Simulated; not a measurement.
# What LDA and CCSD(T) cost for C4H12Cl2In2S2

C4H12Cl2In2S2 (SMILES C[CH2][In-]1([Cl])[SH+][In-]([Cl])([CH2]C)[SH+]1) has 22 atoms, and is taken here as neutral and with spin multiplicity 1. A run at the CCSD(T)/def2-TZVPP level (560 basis functions) took 68 s, on one NVIDIA H100 GPU and 11 threads of an AMD EPYC 7R13 (Zen 3). Every run below took under five minutes.

Neighbour distances include: In–Cl 2.33 Å, In–S 2.59 Å, In–C 2.15 Å, C–C 1.52 Å. Single points, run with an electronic-structure code. Settings: core potential. Each one ran with one NVIDIA H100 GPU and 11 threads of an AMD EPYC 7R13 (Zen 3).

| Method | Basis | Energy (hartree) | Correlation energy (hartree) | HOMO–LUMO gap (eV) | Dipole (D) | Wall time | Notes |
| --- | --- | --- | --- | --- | --- | --- | --- |
| LDA | def2-TZVPP (560 functions) | −2249.17416 | – | 4.26 | – | 6.5 s |  |
| revPBE-D4 | def2-TZVPP (560 functions) | −2256.82925 | – | 4.50 | – | 11 s |  |
| B97M-V | def2-TZVPP (560 functions) | −2256.61586 | – | 4.91 | – | 6.5 s |  |
| r²SCAN-D4 | def2-TZVPP (560 functions) | −2256.98253 | – | 4.95 | 7.51 | 10 s | also forces |
| CAM-B3LYP-D4 | def2-TZVPP (560 functions) | −2256.96853 | – | 8.56 | – | 7.0 s |  |
| HSE06-D4 | def2-TZVPP (560 functions) | −2256.24475 | – | 5.66 | – | 6.0 s |  |
| PBE0-D4 | def2-TZVPP (560 functions) | −2256.28888 | – | 6.41 | – | 4.6 s |  |
| PBE-QIDH | def2-TZVPP (560 functions) | −2255.50760 | – | – | – | 5.5 s | 32 frozen orbitals |
| MP2 | def2-QZVPP (1032 functions) | −2253.85803 | −2.53079 | – | – | 11 s | 32 frozen orbitals |
| RPA@PBE | def2-TZVPP (560 functions) | −2254.37732 | −3.24483 | – | – | 6.5 s | 32 frozen orbitals |
| CCSD(T) | def2-TZVPP (560 functions) | −2253.48256 | −2.21297 | – | – | 68 s | 32 frozen orbitals |

No ratio to LDA/def2-TZVPP is drawn for the higher levels, because of different settings or a GPU on a shared host.

The CCSD(T)/def2-TZVPP run was launched with `dft run in.yaml --threads 11 --pin off --events-out ev --progress --plain --max-ram 174080MiB --backend cuda --devices 0, --max-vram 75GiB`.

Times are wall-clock times, each measured once on a host shared with other jobs, which makes it rough. The program was a development build of December 2026, and later builds may differ in speed. Unless noted, its times include a search for a lower state from other starts. Results belong to these settings; their convergence is not shown here.
